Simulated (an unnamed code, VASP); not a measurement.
# What r²SCAN cost for MgSnS3

The system is a crystal of composition MgSnS3. A relaxation of cell and atoms at the r²SCAN+rVV10 level (5 atoms, 6×6×6 k mesh) finished in 9.7 min in VASP, with 1 MPI rank on an Intel Xeon.

Starting cell: 5 atoms, space group Pm-3m, edges of 4.922 Å, angles of 90°, 23.85 Å³ per atom. Relaxation of cell and atoms, run with VASP 6.6.1. Settings: plane waves to 660 eV with PAW (Mg, S, Sn_d); a 6×6×6 k mesh; no spin polarisation. r²SCAN+rVV10 took 9.7 min with 1 MPI rank on an Intel Xeon. Result: relaxed volume 23.81 Å³/atom, no gap.

The time of r²SCAN+rVV10 includes a first relaxation with PBE, which took 1.7 min.

Starting cell: 20 atoms, space group P1, edges of 6.861, 6.934 and 9.828 Å, angles of 88.9°, 88.8° and 89.3°, 23.37 Å³ per atom. Relaxation of cell and atoms, computed with the unnamed code. Further output: fields on a grid. Settings: plane waves to 420 eV with PAW; a 4×4×2 k mesh; no spin polarisation. PBEsol result: relaxed volume 20.78 Å³/atom, gap 0.98 eV.

Each step of the r²SCAN+rVV10 run was launched with `mpirun -np 1 vasp_std > vasp.out`.

Each time is the wall time of a single run on a shared host, where other jobs can slow it. Gaps are read on the k mesh, which can miss the band edges. Results belong to these settings; their convergence is not shown here.
